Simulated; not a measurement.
# What HF and r²SCAN cost for C3H3FNa

C3H3FNa has 8 atoms, and is taken here with a charge of +1 and with spin multiplicity 1. A run at the r²SCAN-D4/def2-SVP level (86 basis functions) took 2.5 s, on 1 thread of an Arm Neoverse V1. Every run below took under ten seconds.

Neighbour distances include: Na–F 1.99 Å, Na–C 2.74 Å, C–F 1.35 Å, C–C 1.29 to 1.54 Å. Single points, run with an electronic-structure code. Hardware for each run: 1 thread of an Arm Neoverse V1.

| Method | Basis | Energy (hartree) | Wall time | Notes |
| --- | --- | --- | --- | --- |
| r²SCAN-D4 | def2-SVP (86 functions) | −377.58938 | 2.5 s | no search from other starts |
| HF | STO-3G (32 functions) | −371.68500 | 0.18 s |  |

No cost ratio is given, since the runs differ in settings.

The r²SCAN-D4/def2-SVP run was launched with `dft run input.yaml --threads 1 --pin off --max-ram 2610MiB --events-out events.jsonl --progress --plain --runs-dir runs`.

Each time is the wall time of a single run on a shared host, where other jobs can slow it. The times of the program are those of a development build of December 2026. Unless noted, its times include a search for a lower state from other starts. The results hold for the settings shown, and need not be converged.
